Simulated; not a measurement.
How long does CCSD(T) take for MgAlH2OF?

MgAlH2OF (SMILES [F][Mg][O][AlH2]) has 6 atoms, and is taken here as neutral and with spin multiplicity 1. A run at the CCSD(T)/def2-TZVPP level (164 basis functions) needed 42 s, on 2 threads of an Arm Neoverse V2. Every run below took under a minute.

Neighbour distances: Mg–F 1.75 Å, Al–O 1.68 Å, Mg–O 1.79 Å, Al–H 1.59 Å. Single points, computed with an electronic-structure code. Settings: def2-TZVPP (164 functions). Hardware for each run: 2 threads of an Arm Neoverse V2.

Method     Energy (hartree)  Correlation energy (hartree)  HOMO–LUMO gap (eV)  Wall time  Notes
PBE-D4     −618.57817        –                             –                   1.6 s
r²SCAN-D4  −618.88829        –                             –                   3.5 s
B3LYP-D4   −619.07390        –                             –                   2.0 s
PBE0-D4    −618.61747        –                             6.17                1.9 s
ωB97M-V    −618.94492        –                             –                   7.5 s
CCSD(T)    −618.04903        −0.80885                      –                   42 s       8 frozen orbitals

At the same numerical settings on the same kind of machine, r²SCAN-D4 took about 2.2 times as long as PBE-D4, ωB97M-V about 4.8 times and CCSD(T) about 27 times.

The CCSD(T) run was launched with:
    dft run in.yaml --threads 2 --pin off --events-out ev --progress --plain --max-ram 4352MiB

Times are wall-clock times, each measured once on a shared host, where other jobs can slow it. The times of the program are those of a development build of December 2026. Unless noted, its times include a search for a lower state from other starts. Results belong to these settings; their convergence is not shown here.
